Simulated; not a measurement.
# How long does r²SCAN take for InGeSiH2?

InGeSiH2 (SMILES [SiH2]=[Ge+][In]) has 5 atoms, and is taken here with a charge of +1 and with spin multiplicity 1. A run at the r²SCAN-D4/def2-SVP level (86 basis functions) took 5.1 s, on 1 thread of an Arm Neoverse N1. Every run below took under ten seconds.

Neighbour distances: In–Ge 3.09 Å, Ge–Si 2.29 Å, Si–H 1.47 Å. Single points, run with an electronic-structure code. Each run used 1 thread of an Arm Neoverse N1.

| Method | Basis | Energy (hartree) | HOMO–LUMO gap (eV) | Wall time | Notes |
| --- | --- | --- | --- | --- | --- |
| r²SCAN-D4 | def2-SVP (86 functions) | −2557.23390 | 0.96 | 5.1 s | no search from other starts; core potential |
| HF | STO-3G (56 functions) | −8021.15879 | – | 2.2 s |  |

No ratio is drawn from the two times, since the runs differ in settings.

The r²SCAN-D4/def2-SVP run was launched with `dft run input.yaml --threads 1 --pin off --max-ram 2610MiB --events-out events.jsonl --progress --plain --runs-dir runs`.

Times are wall-clock times, each measured once on a host shared with other jobs, which makes it rough. The times of the program are those of a development build of December 2026. Unless noted, its times include a search for a lower state from other starts. The results hold for the settings shown, and need not be converged.
